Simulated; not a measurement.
# CH5AlFGa at 2 levels of theory: results, times and hardware

CH5AlFGa (SMILES [CH3][Ga+][AlH2-][F]) has 9 atoms, and is taken here as neutral and with spin multiplicity 1. A run at the r²SCAN-D4/def2-SVP level (103 basis functions) took 8.5 s, on 1 thread of an AMD EPYC (Zen 3).

Neighbour distances include: Ga–Al 2.64 Å, Ga–C 2.11 Å, Al–F 1.67 Å, Al–H 1.55 to 1.56 Å. Single points, computed with an electronic-structure code. Hardware for each run: 1 thread of an AMD EPYC (Zen 3).
- r²SCAN-D4 (def2-SVP, 103 functions; no search from other starts): 8.5 s; energy −2307.74897 hartree
- HF (STO-3G, 42 functions): 12 s; energy −2278.20471 hartree

No cost ratio is given, since the runs differ in settings. A busy host probably lengthened the run of HF/STO-3G.

The r²SCAN-D4/def2-SVP run was launched with `dft run input.yaml --threads 1 --pin off --max-ram 2610MiB --events-out events.jsonl --progress --plain --runs-dir runs`.

Each time is the wall time of a single run on a shared host, where other jobs can slow it. The times of the program are those of a development build of December 2026. Unless noted, its times include a search for a lower state from other starts. Results belong to these settings; their convergence is not shown here.
